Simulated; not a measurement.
# C3H7Al at 2 levels of theory: results, times and hardware

C3H7Al (SMILES C[CH][CH+][AlH2]) has 11 atoms, and is taken here with a charge of +1 and with spin multiplicity 2. A run at the r²SCAN-D4/def2-SVP level (95 basis functions) took 3.3 s, on 2 threads of an Intel Xeon Platinum 8488C (Sapphire Rapids).

Neighbour distances: Al–C 2.04 Å, C–C 1.32 to 1.49 Å, Al–H 1.55 Å, C–H 1.09 Å. Single points, run with an electronic-structure code. Settings: unrestricted. Each run used 2 threads of an Intel Xeon Platinum 8488C (Sapphire Rapids).
- r²SCAN-D4 (def2-SVP, 95 functions; no search from other starts): 3.3 s; energy −360.30084 hartree
- HF (STO-3G, 31 functions): 0.40 s; energy −355.02174 hartree

No ratio is drawn from the two times, since the runs differ in settings.

The r²SCAN-D4/def2-SVP run was launched with `dft run input.yaml --threads 2 --pin off --max-ram 4350MiB --events-out events.jsonl --progress --plain --runs-dir runs`.

Each time is the wall time of a single run on a shared host, where other jobs can slow it. The times of the program are those of a development build of December 2026. Unless noted, its times include a search for a lower state from other starts. Results belong to these settings; their convergence is not shown here.
